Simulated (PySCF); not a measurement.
# C7H11GdO2: results and run times by method

C7H11GdO2 has 21 atoms, and is taken here as neutral and with spin multiplicity 1. A run at the TPSSh level (214 basis functions) needed 30 s in PySCF, on 4 threads of an Arm Neoverse V2, building on an earlier run. Every run below took under a minute.

Neighbour distances include: Gd–O 2.07 Å, Gd–C 2.72 to 2.73 Å, C–O 1.38 Å, C–C 1.41 to 1.42 Å. Single points with forces, computed with PySCF 2.14.0. Settings: Gd lcecp-1-SVP with ECP53, C def2-SVP, H def2-SVP, O def2-SVP (214 functions); density fitting; 7 f electrons in the core, outside the multiplicity; started from an earlier run. Each run used 4 threads of an Arm Neoverse V2.

| Method | Energy (hartree) | HOMO–LUMO gap (eV) | Dipole (D) | Wall time |
| --- | --- | --- | --- | --- |
| r²SCAN | −459.31101 | 3.87 | 0.54 | 28 s |
| TPSSh | −459.57288 | 4.35 | 0.40 | 30 s |

No cost ratio is given, because of a start from an earlier run.

The TPSSh run was launched with `OMP_NUM_THREADS=4 python run.py`.

Each time is the wall time of a single run on a shared host, where other jobs can slow it. The results hold for the settings shown, and need not be converged.
